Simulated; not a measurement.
# How long does PBE0 take for Sr5O6?

Sr5O6 has 11 atoms, and is taken here with a charge of −1 and with spin multiplicity 2. A run at the PBE0-D4/def2-TZVP level (351 basis functions) finished in 69 s, on 4 threads of an Arm Neoverse V1.

Neighbour distances: Sr–Sr 3.37 to 4.42 Å, Sr–O 2.11 to 2.66 Å, O–O 1.50 Å. Single points, computed with an electronic-structure code. Settings: def2-TZVP (351 functions); unrestricted; no search from other starts; core potential. Hardware for each run: 4 threads of an Arm Neoverse V1.
- PBE-D4 (started from an earlier run): 22 s; energy −605.16324 hartree
- r²SCAN-D4 (started from an earlier run): 52 s; energy −605.46564 hartree
- PBE0-D4: 69 s; energy −605.06658 hartree

No ratio to PBE-D4 is drawn for r²SCAN-D4 or PBE0-D4, because of different settings or a start from an earlier run. The highest filled level lies above zero in at least one run, where the extra charge is then held only by the finite basis.

The PBE0-D4 run was launched with `dft run in.yaml --threads 4 --pin off --events-out ev --progress --plain --max-ram 6963MiB`.

Each time is the wall time of a single run on a shared host, where other jobs can slow it. The times of the program are those of a development build of December 2026. Results belong to these settings; their convergence is not shown here.
